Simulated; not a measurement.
# How long does r²SCAN take for Mg5ZnS6?

The system is a crystal of composition Mg5ZnS6. A run at the r²SCAN level (12 atoms, 6×6×4 k mesh) needed 62 s, on 4 threads of an Intel Xeon 6975P-C (Granite Rapids).

Cell: 12 atoms, space group P31m, edges of 6.960, 6.960 and 6.470 Å, angles of 90°, 90° and 120°, 22.62 Å³ per atom. Single points with forces and stress, computed with an electronic-structure code. Settings: no spin polarisation.

| Method | Basis | k mesh | Gap (eV) | Pressure (GPa) | Largest force (eV/Å) | Wall time | Hardware | Notes |
| --- | --- | --- | --- | --- | --- | --- | --- | --- |
| PBE | PAW, 420 eV | 3×3×4 | 3.14 | 0.0 | 0.007 | 1.8 s | 4 threads, Intel Xeon 6975P-C (Granite Rapids) |  |
| PBEsol | PAW, 420 eV | 6×6×4 | 2.98 | −1.6 | 0.152 | 9.9 min | 1 thread, Arm Neoverse N1 | also bands on a path, DOS, populations and fields on a grid |
| r²SCAN | PAW, 500 eV | 6×6×4 | 3.78 | −1.2 | 0.058 | 62 s | 4 threads, Intel Xeon 6975P-C (Granite Rapids) | also bands on a path, DOS, populations and fields on a grid |

No ratio to PBE is drawn for r²SCAN, since the runs differ in settings.

The r²SCAN run was launched with `dft run input.yaml --threads 4 --pin off --max-ram 8192MiB --backend cpu --events-out ev --progress --plain --runs-dir out`.

Each time is the wall time of a single run on a shared host, where other jobs can slow it. The program was a development build of December 2026, and later builds may differ in speed. Gaps are read on the k mesh, which can miss the band edges. The results hold for the settings shown, and need not be converged.
